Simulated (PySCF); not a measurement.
# What CAM-B3LYP and PBE0 cost for C2H9Al2FO2

C2H9Al2FO2 has 16 atoms, and is taken here as neutral and with spin multiplicity 1. An NMR calculation at the PBE0/pcSseg-1 level (178 basis functions) took 70 s in PySCF, on 1 thread of an Intel Xeon at 2.5 GHz. Every run below took under five minutes.

Neighbour distances include: Al–Al 2.83 Å, Al–F 1.67 Å, Al–O 1.84 to 1.87 Å, C–O 1.41 Å. TDDFT calculation with polarisability, computed with PySCF 2.14.0 (with in-house routines). Settings: def2-SVPD (229 functions); density fitting; continuum solvent, chloroform. CAM-B3LYP (6 singlets) took 2.0 min on 1 thread of an Intel Xeon at 2.5 GHz. Result: lowest singlet excitation 6.63 eV, HOMO–LUMO gap 10.02 eV.

The geometry is the same as above. NMR calculation, computed with PySCF 2.14.0 (with in-house routines). Settings: pcSseg-1 (178 functions); density fitting; continuum solvent, tetrahydrofuran. PBE0 took 70 s on 1 thread of an Intel Xeon at 2.5 GHz. Result: mean C shielding 132.9 ppm, mean H shielding 27.47 ppm, HOMO–LUMO gap 8.01 eV.

Each time is the wall time of a single run on a shared host, where other jobs can slow it. Results belong to these settings; their convergence is not shown here.
